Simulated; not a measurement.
How long does CCSD(T) take for C4H11O3P?

C4H11O3P has 19 atoms, and is taken here as neutral and with spin multiplicity 1. A run at the CCSD(T)/def2-SVP level (159 basis functions) finished in 48 s, on 8 threads of an Arm Neoverse V2. Every run below took under a minute.

Neighbour distances: P–O 1.55 to 1.72 Å, C–C 1.43 to 1.47 Å, O–H 0.96 to 0.97 Å, C–H 1.09 to 1.18 Å. No bond of normal length joins PH2O3 and C4H9, which come within 1.61 Å. The geometry comes from a search for a transition state. Single points, computed with an electronic-structure code. Hardware for each run: 8 threads of an Arm Neoverse V2.

Method     Basis                     Energy (hartree)  Dipole (D)  Wall time  Notes
LDA        def2-TZVPP                −721.90212        4.41        6.8 s      also forces
PBE-D4     def2-TZVPP                −725.65469        4.50        4.5 s      also forces
B97M-V     def2-TZVPP                −726.09843        4.85        21 s       also forces
r²SCAN-D4  def2-TZVPP                −726.02341        4.84        10 s       also forces
B3LYP-D4   def2-TZVPP                −726.30202        4.80        9.1 s      also forces
PBE0-D4    def2-TZVPP                −725.69345        4.94        15 s       also forces
ωB97M-V    def2-TZVPP                −726.07525        5.02        37 s       also forces
B2PLYP     def2-TZVPP                −725.82657        –           37 s
MP2        def2-TZVPP                −724.93208        –           8.8 s
CCSD(T)    def2-SVP (159 functions)  −724.12140        –           48 s

On like hardware and at like settings, r²SCAN-D4/def2-TZVPP took about 2.3 times as long as PBE-D4/def2-TZVPP, and ωB97M-V/def2-TZVPP about 8.2 times. No ratio to PBE-D4/def2-TZVPP is drawn for B2PLYP/def2-TZVPP, MP2/def2-TZVPP or CCSD(T)/def2-SVP, since the runs differ in settings.

The CCSD(T)/def2-SVP run was launched with:
    dft run input.yaml --threads 8 --pin off --max-ram 18432MiB --backend cpu --events-out ev --progress --plain --runs-dir out

Each time is the wall time of a single run on a host shared with other jobs, which makes it rough. The times of the program are those of a development build of December 2026. Unless noted, its times include a search for a lower state from other starts. The results hold for the settings shown, and need not be converged.
